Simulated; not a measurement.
C2H8ClIn at 2 levels of theory: results, times and hardware

C2H8ClIn has 12 atoms, and is taken here as neutral and with spin multiplicity 1. A geometry optimisation at the PBE0-D4/def2-SVP level (112 basis functions) needed 16 s, on 4 threads of an Arm Neoverse V1.

Neighbour distances at the start: In–Cl 2.38 Å, In–C 2.15 to 2.17 Å, C–H 1.09 Å, H–H 0.72 Å. No bond of normal length joins C2H6ClIn and H2, which come within 2.14 Å. Geometry optimisation, run with an electronic-structure code. Settings: def2-SVP (112 functions); core potential. BHLYP-D4 took 41 s on 4 threads of an Arm Neoverse V1. Result: energy −731.04026 hartree, dipole 3.60 D.

Neighbour distances at the start: In–Cl 2.43 Å, In–C 2.14 Å, C–H 1.10 Å, H–H 0.72 Å. No bond of normal length joins C2H6ClIn and H2, which come within 2.58 Å. Geometry optimisation, run with an electronic-structure code. Settings: def2-SVP (112 functions); core potential. PBE0-D4 took 16 s on 4 threads of an Arm Neoverse V1. Result: energy −730.91929 hartree, dipole 3.56 D.

The PBE0-D4 run was launched with:
    dft run input.yaml --threads 4 --pin off --max-ram 5120MiB --backend cpu --events-out ev --progress --plain --runs-dir out

Times are wall-clock times, each measured once on a host shared with other jobs, which makes it rough. The times of the program are those of a development build of December 2026. Unless noted, its times include a search for a lower state from other starts. Results belong to these settings; their convergence is not shown here.
